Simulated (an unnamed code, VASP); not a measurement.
# Tl2SbP3: results and run times by method

The system is a crystal of composition Tl2SbP3. A relaxation of cell and atoms at the r²SCAN+rVV10 level (6 atoms, 10×10×10 k mesh) took 7.1 min in the unnamed code, on 2 threads of an Arm Neoverse V1.

Starting cell: 6 atoms, space group Immm, edges of 9.182 Å, angles of 162.6°, 144.3° and 40°, 22.54 Å³ per atom. Relaxation of cell and atoms, run with the unnamed code. Settings: plane waves to 500 eV with PAW; a 10×10×10 k mesh; no spin polarisation. r²SCAN+rVV10 took 7.1 min on 2 threads of an Arm Neoverse V1. Result: relaxed volume 22.37 Å³/atom, no gap.

The cell is the same as at the start above. Single point with forces, stress and fields on a grid, computed with VASP 6.6.1. Settings: plane waves to 500 eV with PAW (P, Sb, Tl_d); a 6×6×6 k mesh; no spin polarisation; PBEsol, with 1 MPI rank on an AMD EPYC (Zen 5). Result: no gap, pressure 0.1 GPa.

The r²SCAN+rVV10 run was launched with `dft run input.yaml --threads 2 --pin off --max-ram 2211MiB --backend cpu --events-out ev --progress --plain --runs-dir out`.

Each time is the wall time of a single run on a host shared with other jobs, which makes it rough. The times of the unnamed code are those of a development build of December 2026. Results belong to these settings; their convergence is not shown here.
